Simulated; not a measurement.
# How long does r²SCAN take for ZnIn2S4?

The system is a crystal of composition ZnIn2S4. A run at the r²SCAN level (14 atoms, 8×8×2 k mesh) needed 2.0 min, on 1 thread of an Arm Neoverse V2. Every run below took under five minutes.

Cell: 14 atoms, space group P6_3mc, edges of 3.925, 3.925 and 25.310 Å, angles of 90°, 90° and 120°, 24.12 Å³ per atom. Single points with forces, stress, populations and field gradients, computed with an electronic-structure code. Settings: an 8×8×2 k mesh; no spin polarisation. Each run used 1 thread of an Arm Neoverse V2.

| Method | Basis | Gap (eV) | Pressure (GPa) | Largest force (eV/Å) | Wall time | Notes |
| --- | --- | --- | --- | --- | --- | --- |
| PBE | PAW, 420 eV | 0.12 | −0.1 | 0.060 | 63 s |  |
| PBEsol | PAW, 420 eV | 0.09 | −2.9 | 0.148 | 59 s |  |
| r²SCAN | PAW, 500 eV | 0.37 | −2.1 | 0.246 | 2.0 min | also fields on a grid |

No ratio to PBE is drawn for r²SCAN, since the runs differ in settings.

The r²SCAN run was launched with `dft run input.yaml --threads 1 --pin off --max-ram 2560MiB --backend cpu --events-out ev --progress --plain --runs-dir out`.

Times are wall-clock times, each measured once on a shared host, where other jobs can slow it. The program was a development build of December 2026, and later builds may differ in speed. Gaps are read on the k mesh, which can miss the band edges. The results hold for the settings shown, and need not be converged.
